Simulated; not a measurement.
# The cost of calculations on Ti5Ga3

The system is a crystal of composition Ti5Ga3. A relaxation of cell and atoms at the r²SCAN level (16 atoms, 6×6×8 k mesh) took 3.8 min, on 4 threads of an Arm Neoverse V1. Every run below took under ten minutes.

Starting cell: 16 atoms, space group P6_3/mcm, edges of 7.604, 7.604 and 5.288 Å, angles of 90°, 90° and 120°, 16.55 Å³ per atom. Relaxations of cell and atoms, run with an electronic-structure code. Settings: no spin polarisation.

| Method | Basis | k mesh | Relaxed volume (Å³/atom) | Gap (eV) | Wall time | Hardware |
| --- | --- | --- | --- | --- | --- | --- |
| PBE | PAW, 420 eV | 6×6×6 | 16.66 | none | 8.6 min | 1 thread, Intel Xeon at 2.5 GHz (Skylake/Cascade Lake) |
| r²SCAN | PAW, 500 eV | 6×6×8 | 16.40 | none | 3.8 min | 4 threads, Arm Neoverse V1 |

No ratio is drawn from the two times, since the runs differ in hardware and settings.

The r²SCAN run was launched with `dft run input.yaml --threads 4 --pin off --max-ram 8192MiB --backend cpu --events-out ev --progress --plain --runs-dir out`.

Each time is the wall time of a single run on a shared host, where other jobs can slow it. The times of the program are those of a development build of December 2026. The results hold for the settings shown, and need not be converged.
